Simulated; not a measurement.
# Timings for CH3AlClFO: B97 and revPBE0

CH3AlClFO has 8 atoms, and is taken here with a charge of +1 and with spin multiplicity 2. A run at the revPBE0/aug-pcseg-2 level (307 basis functions) finished in 32 s, on 2 threads of an Arm Neoverse V1. Every run below took under five minutes.

Neighbour distances include: Al–Cl 2.09 Å, Al–F 1.64 Å, Al–C 1.96 Å, C–O 1.42 Å. Single points, computed with an electronic-structure code. Hardware for each run: 2 threads of an Arm Neoverse V1.

| Method | Basis | Energy (hartree) | Wall time | Notes |
| --- | --- | --- | --- | --- |
| B97 | def2-TZVPP (219 functions) | −917.32961 | 2.3 min | restricted open-shell; also forces |
| revPBE0 | aug-pcseg-2 (307 functions) | −917.27234 | 32 s | unrestricted |

No cost ratio is given, since the runs differ in settings.

The revPBE0/aug-pcseg-2 run was launched with `dft run in.yaml --threads 2 --pin off --events-out ev --progress --plain --max-ram 4352MiB`.

Times are wall-clock times, each measured once on a shared host, where other jobs can slow it. The times of the program are those of a development build of December 2026. Unless noted, its times include a search for a lower state from other starts. Results belong to these settings; their convergence is not shown here.
